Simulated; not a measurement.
What PBEsol and HSE06 cost for Mg24SiF47

The system is a supercell of composition Mg24SiF47 with a charge of −3 per cell. A run at the HSE06 level (72 atoms, 1×1×1 shifted k mesh) took 13 s, on one NVIDIA GB200 GPU and 8 threads of an Arm Neoverse V2. Every run below took under a minute.

Cell: 72 atoms, edges of 9.277, 9.277 and 9.187 Å, angles of 90°, 10.98 Å³ per atom. Single point with forces, populations and analysis of states, computed with an electronic-structure code. Settings: plane waves to 420 eV with PAW; a 1×1×1 shifted k mesh; no spin polarisation; symmetry off. HSE06 took 13 s on one NVIDIA GB200 GPU and 8 threads of an Arm Neoverse V2. Result: gap 3.24 eV, largest force 0.127 eV/Å.

Starting cell: 72 atoms, edges of 9.277, 9.277 and 9.187 Å, angles of 90°, 10.98 Å³ per atom. Its atoms' positions may differ from those above. Relaxation of the atoms, computed with an electronic-structure code. Further output: populations. Settings: plane waves to 420 eV with PAW; a 1×1×1 shifted k mesh; no spin polarisation; symmetry off. PBEsol took 8.7 s on one NVIDIA GB200 GPU and 8 threads of an Arm Neoverse V2. Result: gap 2.13 eV.

The HSE06 run was launched with:
    dft run in.yaml --threads 8 --pin off --max-ram 118750MiB --runs-dir r --events-out ev --progress --plain --backend cuda --devices 0, --max-vram 170GiB

Each time is the wall time of a single run on a shared host, where other jobs can slow it. Other jobs may have used the GPU too. The program was a development build of December 2026, and later builds may differ in speed. Gaps lie between the cell's highest filled and lowest empty level on the k mesh. Results belong to these settings; their convergence is not shown here.
